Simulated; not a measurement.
# Timings for CH8N3Ta: MP2 and CCSD(T)

CH8N3Ta has 13 atoms, and is taken here as neutral and with spin multiplicity 3, which need not be its ground state. A run at the CCSD(T)/def2-SVP level (128 basis functions) took 2.7 min, on 2 threads of a virtual AMD Turin (Zen 5). Every run below took under five minutes.

Neighbour distances include: Ta–N 1.99 to 2.38 Å, N–N 1.39 Å, C–N 1.43 Å, Ta–H 1.80 Å. Single points, computed with an electronic-structure code. Settings: unrestricted; core potential. Hardware for each run: 2 threads of a virtual AMD Turin (Zen 5).
- MP2 (def2-TZVPP, 292 functions; 4 frozen orbitals): 44 s; energy −263.51798 hartree, correlation energy −1.18205 hartree
- CCSD(T) (def2-SVP, 128 functions; 4 frozen orbitals): 2.7 min; energy −263.05769 hartree, correlation energy −0.98029 hartree

No ratio is drawn from the two times, since the runs differ in settings.

The CCSD(T)/def2-SVP run was launched with `dft run input.yaml --threads 2 --pin off --max-ram 6090MiB --events-out events.jsonl --progress --plain --runs-dir runs`.

Each time is the wall time of a single run on a host shared with other jobs, which makes it rough. The times of the program are those of a development build of December 2026. Unless noted, its times include a search for a lower state from other starts. The results hold for the settings shown, and need not be converged.
